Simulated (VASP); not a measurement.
# What PBE and r²SCAN cost for Nb2SnSe

The system is a crystal of composition Nb2SnSe. A run at the r²SCAN level (4 atoms, 12×12×4 k mesh) needed 81 s in VASP, with 4 MPI ranks on an Intel Xeon 6975P-C (Granite Rapids).

Cell: 4 atoms, space group P-6m2, edges of 3.383, 3.383 and 7.780 Å, angles of 90°, 90° and 120°, 19.28 Å³ per atom. Single points with forces and stress, computed with VASP 6.6.1. Settings: plane waves to 520 eV with PAW (Nb_sv, Se, Sn_d); no spin polarisation.

| Method | k mesh | Gap (eV) | Pressure (GPa) | Largest force (eV/Å) | Wall time | Hardware | Notes |
| --- | --- | --- | --- | --- | --- | --- | --- |
| PBE | 12×12×6 | none | 0.0 | 0.011 | 9.9 min | 1 MPI rank, Intel Xeon Platinum 8259CL (Cascade Lake) | also bands on a path |
| PBEsol | 12×12×6 | none | −5.1 | 0.083 | 2.9 min | 1 MPI rank, Intel Xeon Platinum 8259CL (Cascade Lake) | also fields on a grid |
| r²SCAN | 12×12×4 | none | −1.3 | 0.057 | 81 s | 4 MPI ranks, Intel Xeon 6975P-C (Granite Rapids) |  |

No ratio to PBE is drawn for r²SCAN, since the runs differ in hardware and settings.

The r²SCAN run was launched with `mpirun -np 4 vasp_std > vasp.out`.

Each time is the wall time of a single run on a host shared with other jobs, which makes it rough. The results hold for the settings shown, and need not be converged.
